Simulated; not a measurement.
# What HF and r²SCAN cost for BGeSiH5

BGeSiH5 (SMILES B[Si][GeH3]) has 8 atoms, and is taken here as neutral and with spin multiplicity 3, which need not be its ground state. A run at the r²SCAN-D4/def2-SVP level (89 basis functions) took 2.3 s, on 2 threads of an Arm Neoverse V2. Every run below took under ten seconds.

Neighbour distances: Ge–Si 2.38 Å, B–Si 1.90 Å, Ge–H 1.51 Å, B–H 1.17 to 1.18 Å. Single points, run with an electronic-structure code. Settings: unrestricted. Each one ran with 2 threads of an Arm Neoverse V2.
- r²SCAN-D4 (def2-SVP, 89 functions; no search from other starts): 2.3 s; energy −2393.81543 hartree
- HF (STO-3G, 37 functions): 0.18 s; energy −2364.56425 hartree

No ratio is drawn from the two times, since the runs differ in settings.

The r²SCAN-D4/def2-SVP run was launched with `dft run input.yaml --threads 2 --pin off --max-ram 4350MiB --events-out events.jsonl --progress --plain --runs-dir runs`.

Times are wall-clock times, each measured once on a host shared with other jobs, which makes it rough. The times of the program are those of a development build of December 2026. Unless noted, its times include a search for a lower state from other starts. Results belong to these settings; their convergence is not shown here.
